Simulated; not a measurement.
# The cost of calculations on BaAg2Sn2

The system is a crystal of composition BaAg2Sn2. A relaxation of cell and atoms at the r²SCAN level (5 atoms, 12×12×12 k mesh) needed 7.4 min, on 1 thread of an Arm Neoverse V1. Every run below took under ten minutes.

Starting cell: 5 atoms, space group I4/mmm, edges of 6.706 Å, angles of 137.6°, 137.6° and 61.6°, 27.15 Å³ per atom. Relaxations of cell and atoms, computed with an electronic-structure code. Settings: a 12×12×12 k mesh; no spin polarisation. Hardware for each run: 1 thread of an Arm Neoverse V1.
- PBE (plane waves to 420 eV with PAW): 4.2 min; relaxed volume 27.69 Å³/atom, no gap
- r²SCAN (plane waves to 500 eV with PAW): 7.4 min; relaxed volume 27.01 Å³/atom, no gap

No cost ratio is given, since the runs differ in settings.

The r²SCAN run was launched with `dft run input.yaml --threads 1 --pin off --max-ram 2560MiB --backend cpu --events-out ev --progress --plain --runs-dir out`.

Each time is the wall time of a single run on a host shared with other jobs, which makes it rough. The times of the program are those of a development build of December 2026. The results hold for the settings shown, and need not be converged.
